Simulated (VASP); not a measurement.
How long does r²SCAN take for K2CuAlF6?

The system is a crystal of composition K2CuAlF6. A relaxation of cell and atoms at the r²SCAN level (10 atoms, 5×5×5 k mesh) took 30 min in VASP, with 1 MPI rank on an Intel Xeon.

Starting cell: 10 atoms, space group Fm-3m, edges of 5.821 Å, angles of 60°, 13.95 Å³ per atom. Relaxations of cell and atoms, computed with VASP 6.6.1. Settings: a 5×5×5 k mesh; no spin polarisation.

Method  Basis                          Relaxed volume (Å³/atom)  Gap (eV)  Wall time  Hardware
LDA     PAW (Al, Cu, F, K_sv), 600 eV  12.25                     1.17      9.1 min    1 MPI rank, AMD EPYC (Zen 5)
PBEsol  PAW (Al, Cu, F, K_sv), 600 eV  13.06                     1.05      5.6 min    1 MPI rank, AMD EPYC (Zen 5)
r²SCAN  PAW (Al, Cu, F, K_sv), 660 eV  13.02                     1.65      30 min     1 MPI rank, Intel Xeon

No ratio to LDA is drawn for r²SCAN, since the runs differ in hardware and settings. The time of r²SCAN includes a first relaxation with PBE, which took 5.6 min.

Each step of the r²SCAN run was launched with:
    mpirun -np 1 vasp_std > vasp.out

Times are wall-clock times, each measured once on a shared host, where other jobs can slow it. Gaps are read on the k mesh, which can miss the band edges. The results hold for the settings shown, and need not be converged.
